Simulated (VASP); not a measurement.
# AcCd at 3 levels of theory: results, times and hardware

The system is a crystal of composition AcCd. A run at the r²SCAN level (2 atoms, 8×8×8 k mesh) took 5.6 min in VASP, with 1 MPI rank on an Intel Xeon.

Cell: 2 atoms, space group P4/mmm, edges of 3.733, 3.733 and 4.893 Å, angles of 90°, 34.09 Å³ per atom. Single points with forces and stress, computed with VASP 6.6.1. Settings: plane waves to 500 eV with PAW (Ac, Cd); a 6×6×4 k mesh; no spin polarisation. Each run used 1 MPI rank on an Intel Xeon.

| Method | Gap (eV) | Pressure (GPa) | Wall time | Notes |
| --- | --- | --- | --- | --- |
| PBE | none | −0.6 | 21 s |  |
| PBEsol | none | −3.0 | 21 s | also fields on a grid |

No cost ratio is given, since the runs differ in settings.

Another cell: 2 atoms, edges of 4.081, 4.081 and 4.061 Å, angles of 90°, 33.81 Å³ per atom. Single point with forces and stress, computed with VASP 6.6.1. Settings: plane waves to 800 eV with PAW (Ac, Cd); an 8×8×8 k mesh; no spin polarisation. r²SCAN took 5.6 min with 1 MPI rank on an Intel Xeon. Result: no gap, pressure 0.0 GPa.

The time of r²SCAN includes a first step with PBE, which took 71 s.

Each step of the r²SCAN run was launched with `mpirun -np 1 vasp_std > vasp.out`.

Each time is the wall time of a single run on a shared host, where other jobs can slow it. Results belong to these settings; their convergence is not shown here.
